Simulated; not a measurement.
# How long does r²SCAN take for COSZn?

COSZn has 4 atoms, and is taken here as neutral and with spin multiplicity 1. A run at the r²SCAN-D4/def2-SVP level (77 basis functions) needed 3.3 s, on 1 thread of an Intel Xeon at 2.5 GHz (Skylake/Cascade Lake). Every run below took under ten seconds.

Neighbour distances: Zn–C 2.29 Å, C–S 1.57 Å, C–O 1.18 Å. Single points, run with an electronic-structure code. Each one ran with 1 thread of an Intel Xeon at 2.5 GHz (Skylake/Cascade Lake).

| Method | Basis | Energy (hartree) | Wall time | Notes |
| --- | --- | --- | --- | --- |
| r²SCAN-D4 | def2-SVP (77 functions) | −2290.33833 | 3.3 s | no search from other starts |
| HF | STO-3G (37 functions) | −2261.55023 | 4.5 s |  |

No cost ratio is given, since the runs differ in settings.

The r²SCAN-D4/def2-SVP run was launched with `dft run input.yaml --threads 1 --pin off --max-ram 2610MiB --events-out events.jsonl --progress --plain --runs-dir runs`.

Times are wall-clock times, each measured once on a shared host, where other jobs can slow it. The times of the program are those of a development build of December 2026. Unless noted, its times include a search for a lower state from other starts. The results hold for the settings shown, and need not be converged.
